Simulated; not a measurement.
# NbS4: results and run times by method

NbS4 has 5 atoms, and is taken here with a charge of −2 and with spin multiplicity 2. A run at the CCSD(T)/def2-SVPD level (142 basis functions) needed 3.0 min, on 4 threads of an Intel Xeon at 2.5 GHz, building on an earlier run.

Neighbour distances: Nb–S 2.33 Å. Single points, run with an electronic-structure code. Settings: unrestricted; no search from other starts; core potential; started from an earlier run. Each run used 4 threads of an Intel Xeon at 2.5 GHz.
- PBE-D4 (def2-TZVPD, 224 functions): 38 s; energy −1649.40448 hartree
- r²SCAN-D4 (def2-TZVPD, 224 functions): 84 s; energy −1649.97055 hartree
- PBE0-D4 (def2-TZVPD, 224 functions): 2.4 min; energy −1649.46278 hartree
- CCSD(T) (def2-SVPD, 142 functions; 20 frozen orbitals): 3.0 min; energy −1647.13978 hartree, correlation energy −0.97770 hartree

No ratio to PBE-D4/def2-TZVPD is drawn for r²SCAN-D4/def2-TZVPD, PBE0-D4/def2-TZVPD or CCSD(T)/def2-SVPD, because of different settings or a start from an earlier run. The highest filled level lies above zero in at least one run, where the extra charge is then held only by the finite basis. ⟨S²⟩ of the unrestricted determinant reaches 1.12, against 0.75 for a pure spin state. The T1 diagnostic reaches 0.045, so coupled cluster is less dependable here than usual.

The CCSD(T)/def2-SVPD run was launched with `dft run in.yaml --threads 4 --pin off --events-out ev --progress --plain --max-ram 3916MiB`.

Each time is the wall time of a single run on a shared host, where other jobs can slow it. The times of the program are those of a development build of December 2026. Results belong to these settings; their convergence is not shown here.
